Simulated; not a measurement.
# Sn3GeO8: results and run times by method

The system is a crystal of composition Sn3GeO8. A run at the HSE06 level (12 atoms, 4×4×4 k mesh) took 2.6 min, on 4 threads of an Intel Xeon at 2.5 GHz (Skylake/Cascade Lake). Every run below took under five minutes.

Cell: 12 atoms, space group Immm, edges of 5.640 Å, angles of 108.1°, 107.9° and 112.5°, 11.48 Å³ per atom. Single points with bands on a path, computed with an electronic-structure code. Settings: no spin polarisation. Each one ran with 4 threads of an Intel Xeon at 2.5 GHz (Skylake/Cascade Lake).

| Method | Basis | k mesh | Gap (eV) | Pressure (GPa) | Largest force (eV/Å) | Wall time | Notes |
| --- | --- | --- | --- | --- | --- | --- | --- |
| PBEsol | PAW, 420 eV | 4×4×4 | 0.92 | 0.0 | 0.004 | 7.0 s | also forces and stress |
| r²SCAN | PAW, 500 eV | 6×6×6 | 1.67 | −1.9 | 0.066 | 27 s | also forces and stress |
| HSE06 | PAW, 420 eV | 4×4×4 | 2.76 | – | – | 2.6 min |  |

No ratio to PBEsol is drawn for r²SCAN or HSE06, since the runs differ in settings. The gap is 1.84 eV wider with HSE06 than with PBEsol.

The HSE06 run was launched with `dft run input.yaml --threads 4 --pin off --max-ram 10240MiB --backend cpu --events-out ev --progress --plain --runs-dir out`.

Each time is the wall time of a single run on a shared host, where other jobs can slow it. The times of the program are those of a development build of December 2026. Gaps are read on the k mesh, which can miss the band edges. Results belong to these settings; their convergence is not shown here.
